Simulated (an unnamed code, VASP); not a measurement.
# The cost of calculations on Mo16Ga6Sb6

The system is an interface cell of composition Mo16Ga6Sb6. A relaxation of the atoms at the r²SCAN+rVV10 level (28 atoms, 10×8×1 k mesh) took 13 min in the unnamed code, on 6 threads of an Intel Xeon 6975P-C (Granite Rapids).

Starting cell: 28 atoms, edges of 4.317, 6.106 and 32.495 Å, angles of 90°. Relaxation of the atoms, computed with the unnamed code. Further output: fields on a grid. Settings: plane waves to 500 eV with PAW (an earlier set); a 10×8×1 k mesh; no spin polarisation. r²SCAN+rVV10 took 13 min on 6 threads of an Intel Xeon 6975P-C (Granite Rapids). Result: no gap.

Another structure of this composition: 28 atoms, edges of 4.394, 6.214 and 32.274 Å, angles of 90°. Single point with forces, stress and fields on a grid, run with VASP 6.6.1. Settings: plane waves to 400 eV with PAW (Ga_d, Mo_sv, Sb); a 5×4×1 k mesh; no spin polarisation; PBE. Result: no gap, largest force 0.040 eV/Å.

The r²SCAN+rVV10 run was launched with `dft run input.yaml --threads 6 --pin off --max-ram 17408MiB --backend cpu --events-out ev --progress --plain --runs-dir out`.

Each time is the wall time of a single run on a host shared with other jobs, which makes it rough. The times of the unnamed code are those of a development build of December 2026. Results belong to these settings; their convergence is not shown here.
